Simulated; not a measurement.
# How long does PBE0 take for Si3N4?

Si3N4 has 7 atoms, and is taken here as neutral and with spin multiplicity 3, which need not be its ground state. A run at the PBE0-D4/def2-TZVP level (235 basis functions) finished in 11 s, on 4 threads of an Arm Neoverse V1. Every run below took under a minute.

Neighbour distances: Si–N 1.64 to 2.26 Å, N–N 1.24 to 1.46 Å. Single points, computed with an electronic-structure code. Settings: def2-TZVP (235 functions); unrestricted; no search from other starts. Each one ran with 4 threads of an Arm Neoverse V1.

| Method | Energy (hartree) | Wall time | Notes |
| --- | --- | --- | --- |
| PBE-D4 | −1086.83339 | 6.0 s | started from an earlier run |
| r²SCAN-D4 | −1087.29010 | 14 s | started from an earlier run |
| PBE0-D4 | −1086.87299 | 11 s |  |

No ratio to PBE-D4 is drawn for r²SCAN-D4 or PBE0-D4, because of different settings or a start from an earlier run.

The PBE0-D4 run was launched with `dft run in.yaml --threads 4 --pin off --events-out ev --progress --plain --max-ram 4787MiB`.

Each time is the wall time of a single run on a shared host, where other jobs can slow it. The program was a development build of December 2026, and later builds may differ in speed. Results belong to these settings; their convergence is not shown here.
